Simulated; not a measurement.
# FeBiO3 at 3 levels of theory: results, times and hardware

The system is a crystal of composition FeBiO3. A run at the r²SCAN level (10 atoms, 7×8×7 k mesh) took 2.7 min, on 4 threads of an AMD EPYC 9R45 (Zen 5). Every run below took under five minutes.

Cell: 10 atoms, space group R3c, edges of 5.577, 5.577 and 5.629 Å, angles of 119.7°, 90° and 120°, 12.44 Å³ per atom. Single points with forces, stress, populations and field gradients, run with an electronic-structure code. Settings: a 7×8×7 k mesh; spin-polarised. Each run used 4 threads of an AMD EPYC 9R45 (Zen 5).
- LDA (plane waves to 420 eV with PAW): 84 s; gap 0.76 eV, pressure −9.0 GPa, largest force 0.355 eV/Å
- PBEsol (plane waves to 420 eV with PAW): 88 s; gap 0.94 eV, pressure −3.5 GPa, largest force 0.179 eV/Å
- r²SCAN (plane waves to 500 eV with PAW): 2.7 min; gap 1.93 eV, pressure −1.0 GPa

No ratio to LDA is drawn for r²SCAN, since the runs differ in settings.

The r²SCAN run was launched with `dft run input.yaml --threads 4 --pin off --max-ram 8192MiB --backend cpu --events-out ev --progress --plain --runs-dir out`.

Each time is the wall time of a single run on a host shared with other jobs, which makes it rough. The times of the program are those of a development build of December 2026. With spin, its times can include a search for a lower state. Gaps are read on the k mesh, which can miss the band edges. Some runs may not have reached the lowest state. Results belong to these settings; their convergence is not shown here.
